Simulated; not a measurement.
# C6H8Cl2N4V: results and run times by method

C6H8Cl2N4V has 21 atoms, and is taken here as neutral and with spin multiplicity 4, which need not be its ground state. A run at the RPA@PBE/def2-TZVP level (477 basis functions) needed 20 s, on 8 threads of an Intel Xeon 6975P-C (Granite Rapids), building on an earlier run. Every run below took under a minute.

Neighbour distances include: V–Cl 2.39 Å, V–C 2.07 Å, C–N 1.36 to 1.38 Å, C–C 1.37 Å. Single points, run with an electronic-structure code. Settings: def2-TZVP (477 functions); unrestricted; no search from other starts; started from an earlier run. Hardware for each run: 8 threads of an Intel Xeon 6975P-C (Granite Rapids).
- PBE-D4: 6.5 s; energy −2316.08753 hartree
- r²SCAN-D4 (also forces): 14 s; energy −2316.88303 hartree, dipole 6.18 D
- PBE0-D4: 25 s; energy −2316.19569 hartree
- MP2 (25 frozen orbitals): 27 s; energy −2314.34799 hartree, correlation energy −2.43615 hartree
- RPA@PBE (25 frozen orbitals): 20 s; energy −2315.57035 hartree, correlation energy −3.86978 hartree

No ratio to PBE-D4 is drawn for the higher levels, because of different settings or a start from an earlier run.

The RPA@PBE run was launched with `dft run in.yaml --threads 8 --pin off --events-out ev --progress --plain --max-ram 19148MiB`.

Times are wall-clock times, each measured once on a shared host, where other jobs can slow it. The times of the program are those of a development build of December 2026. The results hold for the settings shown, and need not be converged.
